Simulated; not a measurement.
# Timings for Rb2Na5Bi: PBE and r²SCAN

The system is a crystal of composition Rb2Na5Bi. A run at the r²SCAN level (8 atoms, 8×8×4 k mesh) took 7.2 min, on 1 thread of an Intel Xeon Platinum 8259CL (Cascade Lake). Every run below took under ten minutes.

Cell: 8 atoms, space group P4/mmm, edges of 5.674, 5.674 and 10.301 Å, angles of 90°, 41.45 Å³ per atom. Single points with forces, stress, bands on a path, DOS, Bader charges, populations and fields on a grid, computed with an electronic-structure code. Settings: an 8×8×4 k mesh; no spin polarisation. Hardware for each run: 1 thread of an Intel Xeon Platinum 8259CL (Cascade Lake).

| Method | Basis | Gap (eV) | Pressure (GPa) | Largest force (eV/Å) | Wall time |
| --- | --- | --- | --- | --- | --- |
| PBE | PAW, 420 eV | none | 0.0 | 0.001 | 4.2 min |
| r²SCAN | PAW, 500 eV | none | −0.2 | 0.062 | 7.2 min |

No ratio is drawn from the two times, since the runs differ in settings.

The r²SCAN run was launched with `dft run input.yaml --threads 1 --pin off --max-ram 2560MiB --backend cpu --events-out ev --progress --plain --runs-dir out`.

Each time is the wall time of a single run on a host shared with other jobs, which makes it rough. The times of the program are those of a development build of December 2026. The results hold for the settings shown, and need not be converged.
